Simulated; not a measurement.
# GaBNF at 2 levels of theory: results, times and hardware

GaBNF (SMILES N#[B-][Ga+][F]) has 4 atoms, and is taken here as neutral and with spin multiplicity 1. A run at the r²SCAN-D4/def2-SVP level (74 basis functions) took 2.6 s, on 1 thread of an Intel Xeon at 2.5 GHz (Skylake/Cascade Lake).

Neighbour distances: Ga–F 1.78 Å, Ga–B 2.14 Å, B–N 1.22 Å. Single points, run with an electronic-structure code. Each run used 1 thread of an Intel Xeon at 2.5 GHz (Skylake/Cascade Lake).

| Method | Basis | Energy (hartree) | HOMO–LUMO gap (eV) | Wall time | Notes |
| --- | --- | --- | --- | --- | --- |
| r²SCAN-D4 | def2-SVP (74 functions) | −2103.73107 | 1.06 | 2.6 s | no search from other starts |
| HF | STO-3G (33 functions) | −2076.85723 | – | 0.94 s |  |

No ratio is drawn from the two times, since the runs differ in settings.

The r²SCAN-D4/def2-SVP run was launched with `dft run input.yaml --threads 1 --pin off --max-ram 2610MiB --events-out events.jsonl --progress --plain --runs-dir runs`.

Times are wall-clock times, each measured once on a host shared with other jobs, which makes it rough. The program was a development build of December 2026, and later builds may differ in speed. Unless noted, its times include a search for a lower state from other starts. Results belong to these settings; their convergence is not shown here.
